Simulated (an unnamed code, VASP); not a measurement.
What r²SCAN cost for Ba3SnS4

The system is a crystal of composition Ba3SnS4. A relaxation of cell and atoms at the r²SCAN+rVV10 level (8 atoms, 6×6×4 k mesh) finished in 1.8 min in the unnamed code, on 4 threads of an AMD EPYC 7R43 (Zen 3).

Starting cell: 8 atoms, space group C2/m, edges of 7.580, 7.580 and 7.598 Å, angles of 99.6°, 99.6° and 33.7°, 29.80 Å³ per atom. Relaxation of cell and atoms, computed with the unnamed code. Settings: plane waves to 500 eV with PAW; a 6×6×4 k mesh; no spin polarisation. r²SCAN+rVV10 took 1.8 min on 4 threads of an AMD EPYC 7R43 (Zen 3). Result: relaxed volume 30.59 Å³/atom, gap 2.06 eV.

Starting cell: 8 atoms, space group C2/m, edges of 7.732, 7.732 and 7.765 Å, angles of 99.4°, 99.4° and 33.7°, 31.74 Å³ per atom. Relaxation of cell and atoms, run with VASP 6.6.1. Settings: plane waves to 500 eV with PAW (Ba_sv, S, Sn_d); a 6×6×4 k mesh; no spin polarisation. PBEsol result: relaxed volume 30.15 Å³/atom, gap 1.69 eV.

The r²SCAN+rVV10 run was launched with:
    dft run input.yaml --threads 4 --pin off --max-ram 4608MiB --backend cpu --events-out ev --progress --plain --runs-dir out

Times are wall-clock times, each measured once on a shared host, where other jobs can slow it. The unnamed code was a development build of December 2026, and later builds may differ in speed. Gaps are read on the k mesh, which can miss the band edges. The results hold for the settings shown, and need not be converged.
